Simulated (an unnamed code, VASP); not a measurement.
# The cost of calculations on Pt5Cu15

The system is a slab of composition Pt5Cu15. A relaxation of the atoms at the r²SCAN+rVV10 level (20 atoms, 12×12×1 k mesh) took 13 min in the unnamed code, on 4 threads of an Arm Neoverse V1.

Starting cell: 20 atoms, edges of 5.190, 5.190 and 22.474 Å, angles of 90°, 90° and 120°. Relaxation of the atoms, run with the unnamed code. Further output: fields on a grid. Settings: plane waves to 500 eV with PAW (an earlier set); a 12×12×1 k mesh; no spin polarisation. r²SCAN+rVV10 took 13 min on 4 threads of an Arm Neoverse V1. Result: no gap.

Another structure of this composition, at the start: 20 atoms, edges of 5.132, 5.132 and 22.380 Å, angles of 90°, 90° and 120°. Relaxation of the atoms, run with VASP 6.6.1. Settings: plane waves to 520 eV with PAW (Cu, Pt); a 6×6×1 k mesh; no spin polarisation; LDA. Result: no gap.

The r²SCAN+rVV10 run was launched with `dft run input.yaml --threads 4 --pin off --max-ram 12288MiB --backend cpu --events-out ev --progress --plain --runs-dir out`.

Times are wall-clock times, each measured once on a host shared with other jobs, which makes it rough. The times of the unnamed code are those of a development build of December 2026. Results belong to these settings; their convergence is not shown here.
